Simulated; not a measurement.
# Timings for CH4BCl2FO: CAM-B3LYP and B3LYP

CH4BCl2FO has 10 atoms, and is taken here as neutral and with spin multiplicity 1. A geometry optimisation at the B3LYP-D4/6-31G* level (106 basis functions) needed 48 s, on 2 threads of an Arm Neoverse V1.

Neighbour distances at the start include: B–Cl 1.76 Å, C–O 1.43 Å, B–O 1.37 Å, F–H 0.93 Å. No bond of normal length joins CH3BCl2O and HF, which come within 2.21 Å. Geometry optimisation, run with an electronic-structure code. Settings: cc-pVDZ (112 functions). CAM-B3LYP-D4 took 31 s on 4 threads of an Arm Neoverse V2. Result: energy −1160.91987 hartree, dipole 2.86 D.

Neighbour distances at the start include: B–Cl 1.77 Å, C–O 1.44 Å, B–O 1.37 Å, F–H 0.93 Å. No bond of normal length joins CH3BCl2O and HF, which come within 2.21 Å. Geometry optimisation, run with an electronic-structure code. Settings: 6-31G* (106 functions). B3LYP-D4 took 48 s on 2 threads of an Arm Neoverse V1. Result: energy −1160.95416 hartree, dipole 3.00 D.

The B3LYP-D4/6-31G* run was launched with `dft run input.yaml --threads 2 --pin off --max-ram 3072MiB --backend cpu --events-out ev --progress --plain --runs-dir out`.

Each time is the wall time of a single run on a host shared with other jobs, which makes it rough. The program was a development build of December 2026, and later builds may differ in speed. Unless noted, its times include a search for a lower state from other starts. The results hold for the settings shown, and need not be converged.
